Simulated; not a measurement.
C2H4Cl2OSi: results and run times by method

C2H4Cl2OSi has 10 atoms, and is taken here with a charge of −1 and with spin multiplicity 2. A run at the MP2/def2-TZVPD level (285 basis functions) finished in 40 s, on 4 threads of an Intel Xeon 6975P-C (Granite Rapids). Every run below took under five minutes.

Neighbour distances include: C–Cl 1.77 to 1.79 Å, Si–O 1.68 Å, Si–C 1.89 to 2.28 Å, C–O 1.41 Å. Single point, computed with an electronic-structure code. Settings: aug-pcseg-2 (380 functions); unrestricted. LC-ωPBE took 70 s on 4 threads of an Intel Xeon 6975P-C (Granite Rapids). Result: energy −1363.42356 hartree.

Another geometry was used too. Neighbour distances include: C–Cl 1.98 to 2.00 Å, Si–O 1.88 Å, Si–C 2.12 Å, C–O 1.58 Å. The geometry need not be a minimum. Single point, run with an electronic-structure code. Settings: def2-TZVPD (285 functions); unrestricted. MP2 (18 frozen orbitals) took 40 s on 4 threads of an Intel Xeon 6975P-C (Granite Rapids). Result: energy −1361.90004 hartree, correlation energy −1.10266 hartree.

The MP2/def2-TZVPD run was launched with:
    dft run in.yaml --threads 4 --pin off --events-out ev --progress --plain --max-ram 10444MiB

Times are wall-clock times, each measured once on a shared host, where other jobs can slow it. The times of the program are those of a development build of December 2026. Unless noted, its times include a search for a lower state from other starts. Results belong to these settings; their convergence is not shown here.
